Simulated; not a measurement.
How long does PBE0 take for C2H9AlO2?

C2H9AlO2 (SMILES [CH3][Al-]([CH3])([OH])[OH2+]) has 14 atoms, and is taken here as neutral and with spin multiplicity 3, which need not be its ground state. A run at the PBE0/def2-SVPD level (182 basis functions) needed 20 s, on 2 threads of an Intel Xeon Platinum 8259CL (Cascade Lake). Every run below took under a minute.

Neighbour distances: Al–O 1.77 to 2.02 Å, Al–C 1.96 Å, O–H 0.96 to 0.99 Å, C–H 1.10 Å. Single point, run with an electronic-structure code. Settings: def2-SVPD (182 functions); unrestricted. PBE0 took 20 s on 2 threads of an Intel Xeon Platinum 8259CL (Cascade Lake). Result: energy −473.78307 hartree.

Another geometry was used too. Neighbour distances: Al–O 1.66 to 2.02 Å, Al–C 2.01 to 2.02 Å, O–H 0.94 to 0.96 Å, C–H 1.09 to 1.10 Å. Single point, run with an electronic-structure code. Settings: def2-SVP (119 functions); unrestricted; no search from other starts. r²SCAN-D4 took 4.2 s on 2 threads of an Intel Xeon Platinum 8259CL (Cascade Lake). Result: energy −473.97145 hartree.

The PBE0/def2-SVPD run was launched with:
    dft run input.yaml --threads 2 --pin off --max-ram 5220MiB --events-out events.jsonl --progress --plain --runs-dir runs

Times are wall-clock times, each measured once on a shared host, where other jobs can slow it. The program was a development build of December 2026, and later builds may differ in speed. Unless noted, its times include a search for a lower state from other starts. Results belong to these settings; their convergence is not shown here.
